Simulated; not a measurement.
What PBE and CCSD(T) cost for CH3NaSi

CH3NaSi has 6 atoms, and is taken here as neutral and with spin multiplicity 1. A run at the CCSD(T)/def2-TZVPP level (147 basis functions) took 21 s, on 2 threads of an Arm Neoverse V2. Every run below took under a minute.

Neighbour distances include: Na–Si 3.42 Å, Si–C 1.65 Å, Na–C 2.55 Å, Si–H 1.49 Å. Single points, computed with an electronic-structure code. Settings: def2-TZVPP (147 functions). Hardware for each run: 2 threads of an Arm Neoverse V2.

Method     Energy (hartree)  Correlation energy (hartree)  HOMO–LUMO gap (eV)  Wall time  Notes
PBE-D4     −491.22313        –                             –                   1.8 s
r²SCAN-D4  −491.45040        –                             –                   7.5 s
B3LYP-D4   −491.57920        –                             –                   2.8 s
PBE0-D4    −491.24974        –                             1.25                1.9 s
ωB97M-V    −491.46022        –                             –                   8.0 s
CCSD(T)    −490.74361        −0.53414                      –                   21 s       7 frozen orbitals

At the same numerical settings on the same kind of machine, r²SCAN-D4 took about 4.2 times as long as PBE-D4, ωB97M-V about 4.5 times and CCSD(T) about 12 times.

The CCSD(T) run was launched with:
    dft run in.yaml --threads 2 --pin off --events-out ev --progress --plain --max-ram 4352MiB

Each time is the wall time of a single run on a shared host, where other jobs can slow it. The program was a development build of December 2026, and later builds may differ in speed. Unless noted, its times include a search for a lower state from other starts. The results hold for the settings shown, and need not be converged.
